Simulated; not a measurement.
# The cost of calculations on Na2Cl

Na2Cl has 3 atoms, and is taken here with a charge of +1 and with spin multiplicity 3, which need not be its ground state. A run at the PBE0-D4/def2-TZVP level (101 basis functions) needed 3.0 s, on 4 threads of an Arm Neoverse V1. Every run below took under ten seconds.

Neighbour distances: Na–Cl 2.53 Å, Na–Na 3.24 Å. Single points, run with an electronic-structure code. Settings: def2-TZVP (101 functions); unrestricted; no search from other starts. Hardware for each run: 4 threads of an Arm Neoverse V1.
- PBE-D4 (started from an earlier run): 1.5 s; energy −784.10162 hartree
- r²SCAN-D4 (started from an earlier run): 7.0 s; energy −784.43037 hartree
- PBE0-D4: 3.0 s; energy −784.17009 hartree

No ratio to PBE-D4 is drawn for r²SCAN-D4 or PBE0-D4, because of different settings or a start from an earlier run.

The PBE0-D4 run was launched with `dft run in.yaml --threads 4 --pin off --events-out ev --progress --plain --max-ram 3916MiB`.

Each time is the wall time of a single run on a host shared with other jobs, which makes it rough. The times of the program are those of a development build of December 2026. The results hold for the settings shown, and need not be converged.
